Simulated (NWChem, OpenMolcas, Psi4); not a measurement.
The cost of calculations on C4H8O

C4H8O (SMILES CCC(C)=O) has 13 atoms, and is taken here as neutral and with spin multiplicity 3, which need not be its ground state. A run at the CCSD/6-31G* level (86 basis functions) needed 1.9 min in Psi4, on 1 thread of an Intel Xeon Platinum 8259CL (Cascade Lake).

Neighbour distances: C–O 1.21 Å, C–C 1.51 to 1.53 Å, C–H 1.09 Å. Single points, run with Psi4 1.11. Settings: 6-31G* (86 functions); unrestricted.

Method      Energy (hartree)  Correlation energy (hartree)  Dipole (D)  Wall time  Hardware                                               Notes
PBE         −232.01584        –                             1.74        53 s       1 thread, Intel Xeon Platinum 8488C (Sapphire Rapids)
r²SCAN      −232.18084        –                             1.73        1.8 min    1 thread, Intel Xeon Platinum 8488C (Sapphire Rapids)  also forces
HF          −230.87770        –                             1.36        10 s       1 thread, Intel Xeon Platinum 8259CL (Cascade Lake)    also forces
B3LYP       −232.32175        –                             1.66        82 s       1 thread, Intel Xeon Platinum 8259CL (Cascade Lake)    also forces
HSE06       −232.06685        –                             1.65        2.9 min    1 thread, Intel Xeon Platinum 8259CL (Cascade Lake)    also forces
PBE0        −232.04712        –                             1.65        49 s       1 thread, Intel Xeon Platinum 8488C (Sapphire Rapids)
DSD-PBEP86  −231.78208        –                             –           50 s       1 thread, Intel Xeon Platinum 8488C (Sapphire Rapids)  5 frozen orbitals; density fitting for correlation
MP2         −231.51083        −0.63313                      –           9.0 s      1 thread, Intel Xeon Platinum 8259CL (Cascade Lake)    5 frozen orbitals
MP3         −231.55988        −0.68219                      –           13 s       1 thread, Intel Xeon Platinum 8488C (Sapphire Rapids)  5 frozen orbitals
CCSD        −231.57625        −0.69856                      –           1.9 min    1 thread, Intel Xeon Platinum 8259CL (Cascade Lake)    5 frozen orbitals

On like hardware and at like settings, CCSD took about 12 times as long as MP2. No ratio to MP2 is drawn for MP3, since the runs differ in hardware. MP2 gives 91 % of the correlation energy of CCSD.

The geometry is the same as above. Single points, run with NWChem 7.3.0. Settings: 6-31G* (86 functions); unrestricted.

Method  Energy (hartree)  Correlation energy (hartree)  Dipole (D)  Hardware                                               Notes
PBE     −232.01584        –                             1.74        1 thread, Intel Xeon Platinum 8488C (Sapphire Rapids)
r²SCAN  −232.18082        –                             1.73        1 thread, Intel Xeon Platinum 8259CL (Cascade Lake)
HF      −230.87770        –                             1.36        1 thread, AMD EPYC 7R43 (Zen 3)
B3LYP   −232.32175        –                             1.66        1 thread, Intel Xeon Platinum 8488C (Sapphire Rapids)
B2PLYP  −232.04132        –                             –           1 thread, Intel Xeon Platinum 8488C (Sapphire Rapids)  5 frozen orbitals
MP2     −231.51083        −0.63313                      –           1 thread, AMD EPYC 7R43 (Zen 3)                        5 frozen orbitals

No ratio to PBE is drawn for the higher levels, because of different hardware or settings or possibly different loads on the hosts.

The geometry is the same as above. Single points, run with OpenMolcas 26.06. Settings: 6-31G* (86 functions); unrestricted. Hardware for each run: 1 thread of an Arm Neoverse V1.

Method  Energy (hartree)  Dipole (D)
PBE     −232.01584        1.74
r²SCAN  −232.18083        1.73
HF      −230.87770        1.36
B3LYP   −232.32175        1.66

The CCSD run was launched with:
    python c4h8o.py

Times are wall-clock times, each measured once on a host shared with other jobs, which makes it rough. The results hold for the settings shown, and need not be converged.
